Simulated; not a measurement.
# The cost of calculations on C7H9S

C7H9S (SMILES CSC1=CC=C[CH+]C1) has 17 atoms, and is taken here with a charge of +1 and with spin multiplicity 1. A run at the CCSD(T)/def2-SVP level (161 basis functions) finished in 61 s, on 4 threads of an Arm Neoverse V1. Every run below took under five minutes.

Neighbour distances: C–S 1.71 to 1.81 Å, C–C 1.37 to 1.49 Å, C–H 1.10 to 1.12 Å. Single points, computed with an electronic-structure code. Each one ran with 4 threads of an Arm Neoverse V1.

| Method | Basis | Energy (hartree) | Correlation energy (hartree) | Wall time | Notes |
| --- | --- | --- | --- | --- | --- |
| MP2 | def2-TZVPP (385 functions) | −668.97692 | −1.28417 | 18 s | 12 frozen orbitals |
| CCSD(T) | def2-SVP (161 functions) | −668.42591 | −1.16883 | 61 s | 12 frozen orbitals |

No ratio is drawn from the two times, since the runs differ in settings.

Another geometry was used too. Neighbour distances: C–S 1.70 to 1.81 Å, C–C 1.35 to 1.48 Å, C–H 1.08 to 1.10 Å. Single point, computed with an electronic-structure code. Settings: def2-SVP (161 functions); no search from other starts. r²SCAN-D4 took 2.6 s on 4 threads of an Arm Neoverse V1. Result: energy −669.56640 hartree.

The CCSD(T)/def2-SVP run was launched with `dft run input.yaml --threads 4 --pin off --max-ram 7830MiB --events-out events.jsonl --progress --plain --runs-dir runs`.

Times are wall-clock times, each measured once on a host shared with other jobs, which makes it rough. The program was a development build of December 2026, and later builds may differ in speed. Unless noted, its times include a search for a lower state from other starts. The results hold for the settings shown, and need not be converged.
